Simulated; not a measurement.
# The cost of calculations on YAl7N8

The system is a crystal of composition YAl7N8. A relaxation of cell and atoms at the r²SCAN level (16 atoms, 4×4×4 k mesh) needed 60 s, on 8 threads of an Intel Xeon Platinum 8259CL (Cascade Lake). Every run below took under five minutes.

Starting cell: 16 atoms, space group Fmm2, edges of 6.006, 6.006 and 6.396 Å, angles of 105.4°, 105.4° and 115.7°, 11.26 Å³ per atom. Relaxations of cell and atoms, run with an electronic-structure code. Settings: a 4×4×4 k mesh; no spin polarisation.

| Method | Basis | Relaxed volume (Å³/atom) | Gap (eV) | Wall time | Hardware |
| --- | --- | --- | --- | --- | --- |
| LDA | PAW (an earlier set), 420 eV | 10.41 | 2.78 | 27 s | 8 threads, AMD EPYC 7R43 (Zen 3) |
| PBE | PAW (an earlier set), 420 eV | 10.90 | 2.47 | 21 s | 8 threads, AMD EPYC 7R43 (Zen 3) |
| r²SCAN | PAW, 600 eV | 10.66 | 3.13 | 60 s | 8 threads, Intel Xeon Platinum 8259CL (Cascade Lake) |

No ratio to PBE is drawn for r²SCAN, since the runs differ in hardware and settings.

The r²SCAN run was launched with `dft run input.yaml --threads 8 --pin off --max-ram 22528MiB --backend cpu --events-out ev --progress --plain --runs-dir out`.

Times are wall-clock times, each measured once on a shared host, where other jobs can slow it. The times of the program are those of a development build of December 2026. Gaps are read on the k mesh, which can miss the band edges. The results hold for the settings shown, and need not be converged.
